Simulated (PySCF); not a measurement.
# Timings for C5H12BNO: BP86 and CAM-B3LYP

C5H12BNO has 20 atoms, and is taken here as neutral and with spin multiplicity 1. An NMR calculation at the CAM-B3LYP/pcSseg-1 level (196 basis functions) finished in 36 s in PySCF, on 1 thread of an Arm Neoverse V2.

Neighbour distances include: C–O 1.48 to 1.49 Å, C–N 1.47 Å, B–N 1.39 Å, C–C 1.53 to 1.54 Å. NMR calculations, computed with PySCF 2.14.0 (with in-house routines). Settings: pcSseg-1 (196 functions); density fitting. Each one ran with 1 thread of an Arm Neoverse V2.
- BP86: 45 s; mean C shielding 113.0 ppm, mean H shielding 26.88 ppm, HOMO–LUMO gap 0.99 eV
- CAM-B3LYP: 36 s; mean C shielding 116.2 ppm, mean H shielding 27.07 ppm, HOMO–LUMO gap 4.82 eV

With matching settings and hardware, CAM-B3LYP took about 0.81 times as long as BP86. A ratio under one can come from fewer iterations or a quieter host.

Times are wall-clock times, each measured once on a shared host, where other jobs can slow it. Results belong to these settings; their convergence is not shown here.
